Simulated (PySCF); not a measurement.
# C3H9Si: results and run times by method

C3H9Si (SMILES [CH2][SiH](C)C) has 13 atoms, and is taken here as neutral and with spin multiplicity 2. A run at the M06-2X/def2-TZVP level (184 basis functions) finished in 53 s in PySCF, on 1 thread of an Arm Neoverse N1. Every run below took under a minute.

Neighbour distances: Si–C 1.86 to 1.89 Å, Si–H 1.50 Å, C–H 1.10 Å. Single points, run with PySCF 2.14.0 (with in-house routines). Settings: unrestricted; density fitting. Hardware for each run: 1 thread of an Arm Neoverse N1.

| Method | Basis | Energy (hartree) | Dipole (D) | Wall time |
| --- | --- | --- | --- | --- |
| PBE-D3(BJ) | def2-SV(P) (78 functions) | −408.66208 | 0.63 | 8.0 s |
| M06-2X | def2-TZVP (184 functions) | −409.15302 | 0.52 | 53 s |

No ratio is drawn from the two times, since the runs differ in settings.

Each time is the wall time of a single run on a shared host, where other jobs can slow it. The results hold for the settings shown, and need not be converged.
